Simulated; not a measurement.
# What PBE and CCSD(T) cost for YCu4

YCu4 has 5 atoms, and is taken here with a charge of +1 and with spin multiplicity 1. A run at the CCSD(T)/def2-SVP level (155 basis functions) needed 58 s, on 4 threads of an Arm Neoverse V2, building on an earlier run.

Neighbour distances: Y–Cu 2.66 to 2.68 Å, Cu–Cu 2.29 to 2.34 Å. Single points, computed with an electronic-structure code. Settings: no search from other starts; core potential; started from an earlier run. Each one ran with 4 threads of an Arm Neoverse V2.

| Method | Basis | Energy (hartree) | Correlation energy (hartree) | HOMO–LUMO gap (eV) | Wall time | Notes |
| --- | --- | --- | --- | --- | --- | --- |
| LDA | def2-TZVP (220 functions) | −6589.17591 | – | 1.34 | 2.7 s |  |
| PBE-D4 | def2-TZVP (220 functions) | −6599.34568 | – | 1.34 | 5.5 s | also forces |
| r²SCAN-D4 | def2-TZVP (220 functions) | −6600.24819 | – | 1.54 | 11 s |  |
| HF | def2-TZVP (220 functions) | −6593.39078 | – | 6.12 | 6.0 s |  |
| PBE0-D4 | def2-TZVP (220 functions) | −6599.27460 | – | 2.69 | 11 s |  |
| r²SCANh-D4 | def2-TZVP (220 functions) | −6600.13511 | – | 2.06 | 15 s |  |
| MP2 | def2-TZVP (220 functions) | −6595.40784 | −2.01706 | – | 9.5 s | 36 frozen orbitals |
| CCSD(T) | def2-SVP (155 functions) | −6593.87490 | −1.40986 | – | 58 s | 36 frozen orbitals |

No ratio to PBE-D4/def2-TZVP is drawn for the higher levels, since the runs differ in settings.

The CCSD(T)/def2-SVP run was launched with `dft run in.yaml --threads 4 --pin off --events-out ev --progress --plain --max-ram 4787MiB`.

Each time is the wall time of a single run on a host shared with other jobs, which makes it rough. The program was a development build of December 2026, and later builds may differ in speed. The results hold for the settings shown, and need not be converged.
